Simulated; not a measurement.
# What HF and r²SCAN cost for SnAsPH5

SnAsPH5 (SMILES P[AsH][SnH2]) has 8 atoms, and is taken here as neutral and with spin multiplicity 2. A run at the r²SCAN-D4/def2-SVP level (101 basis functions) took 3.6 s, on 2 threads of an Arm Neoverse V2.

Neighbour distances include: Sn–As 2.68 Å, As–P 2.26 Å, Sn–H 1.75 to 1.76 Å, As–H 1.50 Å. Single points, computed with an electronic-structure code. Settings: unrestricted. Each run used 2 threads of an Arm Neoverse V2.
- r²SCAN-D4 (def2-SVP, 101 functions; no search from other starts; core potential): 3.6 s; energy −2794.15961 hartree
- HF (STO-3G, 59 functions): 0.78 s; energy −8512.39224 hartree

No cost ratio is given, since the runs differ in settings.

The r²SCAN-D4/def2-SVP run was launched with `dft run input.yaml --threads 2 --pin off --max-ram 4350MiB --events-out events.jsonl --progress --plain --runs-dir runs`.

Each time is the wall time of a single run on a host shared with other jobs, which makes it rough. The times of the program are those of a development build of December 2026. Unless noted, its times include a search for a lower state from other starts. The results hold for the settings shown, and need not be converged.
